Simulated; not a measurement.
# InH4O4 at 3 levels of theory: results, times and hardware

InH4O4 has 9 atoms, and is taken here with a charge of −1 and with spin multiplicity 3, which need not be its ground state. A run at the PBE0-D4/def2-TZVPD level (252 basis functions) finished in 29 s, on 4 threads of an Arm Neoverse V1.

Neighbour distances: In–O 2.07 Å, O–H 0.96 Å. Single points, run with an electronic-structure code. Settings: def2-TZVPD (252 functions); unrestricted; no search from other starts; core potential. Hardware for each run: 4 threads of an Arm Neoverse V1.

| Method | Energy (hartree) | Wall time | Notes |
| --- | --- | --- | --- |
| PBE-D4 | −493.28362 | 7.0 s | started from an earlier run |
| r²SCAN-D4 | −493.50137 | 18 s | started from an earlier run |
| PBE0-D4 | −493.23613 | 29 s |  |

No ratio to PBE-D4 is drawn for r²SCAN-D4 or PBE0-D4, because of different settings or a start from an earlier run. The highest filled level lies above zero in at least one run, where the extra charge is then held only by the finite basis.

The PBE0-D4 run was launched with `dft run in.yaml --threads 4 --pin off --events-out ev --progress --plain --max-ram 3916MiB`.

Times are wall-clock times, each measured once on a host shared with other jobs, which makes it rough. The times of the program are those of a development build of December 2026. The results hold for the settings shown, and need not be converged.
